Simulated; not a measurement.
# How long does PBE0 take for C6H14MoO4?

C6H14MoO4 has 25 atoms, and is taken here as neutral and with spin multiplicity 3, which need not be its ground state. A run at the PBE0-D4/def2-TZVP level (434 basis functions) took 57 s, on 4 threads of an Arm Neoverse V2.

Neighbour distances: Mo–O 1.71 to 1.87 Å, C–O 1.44 Å, C–C 1.53 Å, C–H 1.11 Å. Single points, run with an electronic-structure code. Settings: def2-TZVP (434 functions); unrestricted; no search from other starts; core potential. Each run used 4 threads of an Arm Neoverse V2.
- PBE-D4 (started from an earlier run): 28 s; energy −605.85977 hartree
- r²SCAN-D4 (started from an earlier run): 48 s; energy −606.19508 hartree
- PBE0-D4: 57 s; energy −605.81495 hartree

No ratio to PBE-D4 is drawn for r²SCAN-D4 or PBE0-D4, because of different settings or a start from an earlier run.

The PBE0-D4 run was launched with `dft run in.yaml --threads 4 --pin off --events-out ev --progress --plain --max-ram 6963MiB`.

Each time is the wall time of a single run on a host shared with other jobs, which makes it rough. The times of the program are those of a development build of December 2026. The results hold for the settings shown, and need not be converged.
